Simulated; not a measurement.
The cost of calculations on PtNi3

The system is a crystal of composition PtNi3. A relaxation of cell and atoms at the r²SCAN level (4 atoms, 12×12×12 k mesh) finished in 8.4 min, on 1 thread of an Arm Neoverse N1. Every run below took under ten minutes.

Starting cell: 4 atoms, space group Pm-3m, edges of 3.625 Å, angles of 90°, 11.90 Å³ per atom. Relaxations of cell and atoms, computed with an electronic-structure code. Further output: populations. Settings: a 12×12×12 k mesh; spin-polarised. Each run used 1 thread of an Arm Neoverse N1.

Method  Basis        Relaxed volume (Å³/atom)  Gap (eV)  Net moment (μB)  Wall time
PBE     PAW, 420 eV  12.22                     none      2.52             3.5 min
r²SCAN  PAW, 500 eV  11.89                     none      2.87             8.4 min

No ratio is drawn from the two times, since the runs differ in settings.

The r²SCAN run was launched with:
    dft run input.yaml --threads 1 --pin off --max-ram 2560MiB --backend cpu --events-out ev --progress --plain --runs-dir out

Times are wall-clock times, each measured once on a shared host, where other jobs can slow it. The program was a development build of December 2026, and later builds may differ in speed. With spin, its times can include a search for a lower state. Some runs may not have reached the lowest state. Results belong to these settings; their convergence is not shown here.
